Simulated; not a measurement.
# What r²SCAN and PBE0 cost for CH3CuOS

CH3CuOS (SMILES C=[O+][Cu-][SH]) has 7 atoms, and is taken here as neutral and with spin multiplicity 3, which need not be its ground state. A run at the PBE0/def2-TZVPD level (198 basis functions) finished in 21 s, on 2 threads of an Intel Xeon 6975P-C (Granite Rapids). Every run below took under a minute.

Neighbour distances include: Cu–S 2.14 Å, Cu–O 1.90 Å, C–O 1.22 Å, S–H 1.36 Å. Single point, run with an electronic-structure code. Settings: def2-TZVPD (198 functions); unrestricted. PBE0 took 21 s on 2 threads of an Intel Xeon 6975P-C (Granite Rapids). Result: energy −2153.32023 hartree.

Another geometry was used too. Neighbour distances include: Cu–S 2.10 Å, Cu–O 1.73 Å, C–O 1.23 Å, S–H 1.32 Å. Single point, run with an electronic-structure code. Settings: def2-SVP (92 functions); unrestricted; no search from other starts. r²SCAN-D4 took 2.5 s on 2 threads of an Intel Xeon 6975P-C (Granite Rapids). Result: energy −2153.23515 hartree.

The PBE0/def2-TZVPD run was launched with `dft run input.yaml --threads 2 --pin off --max-ram 4350MiB --events-out events.jsonl --progress --plain --runs-dir runs`.

Each time is the wall time of a single run on a host shared with other jobs, which makes it rough. The program was a development build of December 2026, and later builds may differ in speed. Unless noted, its times include a search for a lower state from other starts. Results belong to these settings; their convergence is not shown here.
